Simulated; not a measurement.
# The cost of calculations on Sr2YTaO6

The system is a crystal of composition Sr2YTaO6. A run at the r²SCAN level (10 atoms, 6×6×6 k mesh) finished in 10 s, on 2 threads of an Arm Neoverse V1.

Cell: 10 atoms, space group Fm-3m, edges of 5.900 Å, angles of 60°, 14.52 Å³ per atom. Single points with forces, stress and bands on a path, run with an electronic-structure code. Settings: a 6×6×6 k mesh; no spin polarisation. Each run used 2 threads of an Arm Neoverse V1.

| Method | Basis | Gap (eV) | Pressure (GPa) | Largest force (eV/Å) | Wall time |
| --- | --- | --- | --- | --- | --- |
| PBE | PAW, 420 eV | 3.56 | 3.3 | 0.243 | 4.8 s |
| r²SCAN | PAW, 500 eV | 4.06 | 0.0 | 0.000 | 10 s |

No cost ratio is given, since the runs differ in settings.

The r²SCAN run was launched with `dft run input.yaml --threads 2 --pin off --max-ram 3686MiB --backend cpu --events-out ev --progress --plain --runs-dir out`.

Times are wall-clock times, each measured once on a host shared with other jobs, which makes it rough. The times of the program are those of a development build of December 2026. Gaps are read on the k mesh, which can miss the band edges. Results belong to these settings; their convergence is not shown here.
